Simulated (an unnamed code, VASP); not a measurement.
# Timings for Y2SeO2: PBE, r²SCAN and more

The system is a crystal of composition Y2SeO2. A run at the r²SCAN level (5 atoms, 5×5×3 k mesh) finished in 2.0 min in VASP, with 1 MPI rank on an Intel Xeon Platinum 8375C (Ice Lake).

Cell: 5 atoms, space group P-3m1, edges of 3.831, 3.831 and 6.799 Å, angles of 90°, 90° and 120°, 17.28 Å³ per atom. Single points with forces and stress, run with VASP 6.6.1. Settings: no spin polarisation.

| Method | Basis | k mesh | Gap (eV) | Pressure (GPa) | Largest force (eV/Å) | Wall time | Hardware | Notes |
| --- | --- | --- | --- | --- | --- | --- | --- | --- |
| LDA | PAW (O, Se, Y_sv), 600 eV | 6×6×4 | 1.97 | −6.0 | 0.229 | 55 s | 1 MPI rank, Intel Xeon Platinum 8375C (Ice Lake) | also fields on a grid |
| PBE | PAW (O, Se, Y_sv), 600 eV | 6×6×2 | 2.16 | 1.4 | 0.046 | 63 s | 1 MPI rank, AMD EPYC 7R13 (Zen 3) |  |
| r²SCAN | PAW (O, Se, Y_sv), 660 eV | 5×5×3 | 2.85 | 0.1 | 0.005 | 2.0 min | 1 MPI rank, Intel Xeon Platinum 8375C (Ice Lake) |  |

No ratio to PBE is drawn for r²SCAN, since the runs differ in hardware and settings. The time of r²SCAN includes a first step with PBE, which took 39 s. A busy host probably lengthened the run of PBE.

Starting cell: 5 atoms, space group P-3m1, edges of 3.890, 3.890 and 6.926 Å, angles of 90°, 90° and 60°, 18.15 Å³ per atom. Relaxation of cell and atoms, computed with the unnamed code. Further output: DOS, Bader charges, populations and fields on a grid. Settings: plane waves to 500 eV with PAW; an 8×8×4 k mesh; no spin polarisation; started from an earlier run; r²SCAN. Result: relaxed volume 17.31 Å³/atom, gap 2.67 eV.

Each step of the r²SCAN (VASP) run was launched with `mpirun -np 1 vasp_std > vasp.out`.

Each time is the wall time of a single run on a host shared with other jobs, which makes it rough. Gaps are read on the k mesh, which can miss the band edges. Results belong to these settings; their convergence is not shown here.
